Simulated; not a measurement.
# How long does CCSD(T) take for CHSeSi?

CHSeSi has 4 atoms, and is taken here as neutral and with spin multiplicity 2. A run at the CCSD(T)/def2-TZVPP level (135 basis functions) needed 2.0 min, on 2 threads of an Intel Xeon Platinum 8259CL (Cascade Lake). Every run below took under five minutes.

Neighbour distances: C–Se 1.69 Å, Si–C 1.77 Å, Si–H 1.52 Å. Single points, computed with an electronic-structure code. Settings: def2-TZVPP (135 functions); unrestricted. Each one ran with 2 threads of an Intel Xeon Platinum 8259CL (Cascade Lake).

| Method | Energy (hartree) | Correlation energy (hartree) | Wall time | Notes |
| --- | --- | --- | --- | --- |
| PBE-D4 | −2729.12563 | – | 7.0 s |  |
| r²SCAN-D4 | −2729.61329 | – | 12 s |  |
| B3LYP-D4 | −2729.73421 | – | 6.0 s |  |
| PBE0-D4 | −2729.21672 | – | 7.5 s |  |
| ωB97M-V | −2729.49753 | – | 22 s |  |
| CCSD(T) | −2727.69869 | −0.56082 | 2.0 min | 15 frozen orbitals |

No ratio to PBE-D4 is drawn for the higher levels, because of different settings or searches for a lower state.

The CCSD(T) run was launched with `dft run in.yaml --threads 2 --pin off --events-out ev --progress --plain --max-ram 4352MiB`.

Each time is the wall time of a single run on a host shared with other jobs, which makes it rough. The program was a development build of December 2026, and later builds may differ in speed. Unless noted, its times include a search for a lower state from other starts. The results hold for the settings shown, and need not be converged.
